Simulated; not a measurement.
# BSi2H8O: results and run times by method

BSi2H8O has 12 atoms, and is taken here with a charge of +1 and with spin multiplicity 1. A run at the r²SCAN-D4/def2-SVP level (104 basis functions) finished in 5.4 s, on 1 thread of an AMD EPYC (Zen 3). Every run below took under ten seconds.

Neighbour distances include: Si–O 1.53 Å, B–Si 1.97 Å, B–O 1.54 Å, Si–H 1.45 to 1.47 Å. No bond of normal length joins BSi2H6O, H and H, which come within 0.78 Å. Single points, run with an electronic-structure code. Each one ran with 1 thread of an AMD EPYC (Zen 3).

| Method | Basis | Energy (hartree) | HOMO–LUMO gap (eV) | Wall time | Notes |
| --- | --- | --- | --- | --- | --- |
| r²SCAN-D4 | def2-SVP (104 functions) | −683.14845 | 3.38 | 5.4 s | no search from other starts |
| HF | STO-3G (36 functions) | −673.83007 | – | 0.57 s |  |

No ratio is drawn from the two times, since the runs differ in settings.

The r²SCAN-D4/def2-SVP run was launched with `dft run input.yaml --threads 1 --pin off --max-ram 2610MiB --events-out events.jsonl --progress --plain --runs-dir runs`.

Times are wall-clock times, each measured once on a shared host, where other jobs can slow it. The program was a development build of December 2026, and later builds may differ in speed. Unless noted, its times include a search for a lower state from other starts. Results belong to these settings; their convergence is not shown here.
